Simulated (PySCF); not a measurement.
[The picture that belongs here is missing.]

C₂H₄O, SMILES `CC=O`. Molecular graph of the electron density (QTAIM): bond paths, bond critical points (green), ring points (red, if any); weak paths are dashed.

Method: B3LYP/def2-SVP; geometry: GFN2-xTB; program: PySCF.

Input script:

```python
import numpy as np
from pyscf import gto, scf, dft
from pyscf.scf import atom_ks, atom_hf
from scipy.linalg import block_diag

def solve(mol, dm0=None, hcore=None):
    mf = (dft.UKS if mol.spin else dft.RKS)(mol, xc='b3lyp')
    mf.grids.level = 3
    mf = mf.density_fit(auxbasis='def2-universal-jkfit')
    mf.conv_tol, mf.max_cycle = 1e-9, 80
    if hcore is not None:
        mf.get_hcore = lambda *args: hcore
    mf.kernel(dm0)
    if not mf.converged:
        mf = mf.newton().run(mf.mo_coeff, mf.mo_occ, max_cycle=30)
    assert mf.converged, 'SCF not converged'
    return mf

mol = gto.M(atom='''
C      1.16414    -0.14693     0.00026
C     -0.23185     0.38852     0.00006
O     -1.23191    -0.26996    -0.00006
H      1.68995     0.22461     0.87715
H      1.16111    -1.23349     0.00125
H      1.68881     0.22230    -0.87995
H     -0.27831     1.49666     0.00007
''', basis='def2-svp', charge=0, spin=0, verbose=4)
mf = solve(mol)
mf.analyze()
# spherically averaged free atoms, for the promolecule
atm = atom_ks.get_atm_nrks(mol, xc='b3lyp')
pro = block_diag(*[(atm[a[0]][2] * atm[a[0]][3]) @ atm[a[0]][2].T for a in mol._atom])
np.savez('result.npz', e=mf.e_tot, c=mf.mo_coeff, occ=mf.mo_occ, eps=mf.mo_energy, pro=pro, dip=mf.dip_moment(verbose=0), s2=mf.spin_square()[0])
```

Run with:

```sh
OMP_NUM_THREADS=1 python input.py
```

24 s on 1 thread of Intel(R) Xeon(R) Processor @ 2.30GHz, with other jobs on the host, peak memory 0.3 GiB

**How many critical points of each kind are there, and does the count close?**

7 nuclei, 6 bond, 0 ring and 0 cage critical points: 7 − 6 + 0 − 0 = 1, as the Poincaré–Hopf relation requires.

**Tabulate density, Laplacian, ellipticity and energy density at the bond critical points (atomic units).**

```
      bond  length (Å)      ρ    ∇²ρ     ε       H
     C2–O3       1.197  0.419  +0.55  0.06  −0.733
     C1–H5       1.087  0.278  −1.05  0.00  −0.302
     C2–H7       1.109  0.276  −1.03  0.01  −0.291
C1–H4 (×2)       1.088  0.274  −1.00  0.01  −0.296
     C1–C2       1.495  0.265  −0.65  0.04  −0.224
```

**What kind of interaction is C2–H7?**

Shared-shell (covalent): ρ = 0.276, ∇²ρ = −1.03, H = −0.291 a.u.
